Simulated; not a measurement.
# How long does r²SCAN take for C3H10OSn?

C3H10OSn has 15 atoms, and is taken here as neutral and with spin multiplicity 1. A run at the r²SCAN-D4/def2-SVP level (132 basis functions) needed 2.6 s, on 2 threads of an Intel Xeon at 2.7 GHz. Every run below took under ten seconds.

Neighbour distances include: Sn–O 2.51 Å, Sn–C 2.29 Å, C–O 1.41 Å, C–C 1.53 Å. Single points, computed with an electronic-structure code. Hardware for each run: 2 threads of an Intel Xeon at 2.7 GHz.

| Method | Basis | Energy (hartree) | Wall time | Notes |
| --- | --- | --- | --- | --- |
| r²SCAN-D4 | def2-SVP (132 functions) | −409.63479 | 2.6 s | no search from other starts; core potential |
| HF | STO-3G (57 functions) | −6155.12160 | 0.65 s |  |

No ratio is drawn from the two times, since the runs differ in settings.

The r²SCAN-D4/def2-SVP run was launched with `dft run input.yaml --threads 2 --pin off --max-ram 4350MiB --events-out events.jsonl --progress --plain --runs-dir runs`.

Times are wall-clock times, each measured once on a host shared with other jobs, which makes it rough. The times of the program are those of a development build of December 2026. Unless noted, its times include a search for a lower state from other starts. The results hold for the settings shown, and need not be converged.
